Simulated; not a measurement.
# Timings for CH3ClIn: r²SCAN, CCSD(T) and more

CH3ClIn has 6 atoms, and is taken here as neutral and with spin multiplicity 2. A run at the CCSD(T)/def2-SVP level (73 basis functions) needed 33 s, on 1 thread of an AMD EPYC (Zen 3). Every run below took under a minute.

Neighbour distances include: In–Cl 3.02 Å, In–C 2.24 Å, C–Cl 1.82 Å, In–H 1.78 Å. Single points, run with an electronic-structure code. Settings: unrestricted; core potential. Each one ran with 1 thread of an AMD EPYC (Zen 3).
- PBE0 (def2-TZVPD, 166 functions; also forces): 25 s; energy −690.01976 hartree, dipole 1.98 D
- MP2 (def2-TZVPP, 165 functions; 10 frozen orbitals): 21 s; energy −688.93975 hartree, correlation energy −0.63458 hartree
- CCSD(T) (def2-SVP, 73 functions; 10 frozen orbitals): 33 s; energy −688.49241 hartree, correlation energy −0.39795 hartree

No ratio to PBE0/def2-TZVPD is drawn for MP2/def2-TZVPP or CCSD(T)/def2-SVP, since the runs differ in settings.

Another geometry was used too. Neighbour distances include: In–Cl 2.84 Å, In–C 2.48 Å, C–Cl 1.75 Å, In–H 2.04 Å. Single point, computed with an electronic-structure code. Settings: def2-SVP (73 functions); unrestricted; no search from other starts; core potential. r²SCAN-D4 took 6.6 s on 1 thread of an AMD EPYC (Zen 3). Result: energy −690.00606 hartree.

The CCSD(T)/def2-SVP run was launched with `dft run input.yaml --threads 1 --pin off --max-ram 2610MiB --events-out events.jsonl --progress --plain --runs-dir runs`.

Times are wall-clock times, each measured once on a host shared with other jobs, which makes it rough. The program was a development build of December 2026, and later builds may differ in speed. Unless noted, its times include a search for a lower state from other starts. Results belong to these settings; their convergence is not shown here.
